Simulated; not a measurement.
# C4H5BrN2Si: results and run times by method

C4H5BrN2Si (SMILES [SiH3]c1cncc(Br)n1) has 13 atoms, and is taken here as neutral and with spin multiplicity 1. A run at the CCSD(T)/def2-SVP level (159 basis functions) finished in 2.6 min, on 2 threads of an Intel Xeon at 2.5 GHz (Skylake/Cascade Lake).

Neighbour distances include: C–Br 1.90 Å, Si–C 1.90 Å, C–N 1.31 to 1.35 Å, C–C 1.40 to 1.41 Å. Single points, run with an electronic-structure code. Each run used 2 threads of an Intel Xeon at 2.5 GHz (Skylake/Cascade Lake).
- MP2 (def2-TZVPP, 346 functions; 20 frozen orbitals): 56 s; energy −3126.12386 hartree, correlation energy −1.41486 hartree
- CCSD(T) (def2-SVP, 159 functions; 20 frozen orbitals): 2.6 min; energy −3125.24530 hartree, correlation energy −1.25008 hartree

No cost ratio is given, since the runs differ in settings.

Another geometry was used too. Neighbour distances include: C–Br 1.90 Å, Si–C 1.90 Å, C–N 1.31 to 1.33 Å, C–C 1.39 Å. Single point, run with an electronic-structure code. Settings: def2-SVP (159 functions); no search from other starts. r²SCAN-D4 took 7.2 s on 2 threads of an Intel Xeon at 2.5 GHz (Skylake/Cascade Lake). Result: energy −3127.78263 hartree, HOMO–LUMO gap 3.52 eV.

The CCSD(T)/def2-SVP run was launched with `dft run input.yaml --threads 2 --pin off --max-ram 5220MiB --events-out events.jsonl --progress --plain --runs-dir runs`.

Each time is the wall time of a single run on a host shared with other jobs, which makes it rough. The program was a development build of December 2026, and later builds may differ in speed. Unless noted, its times include a search for a lower state from other starts. Results belong to these settings; their convergence is not shown here.
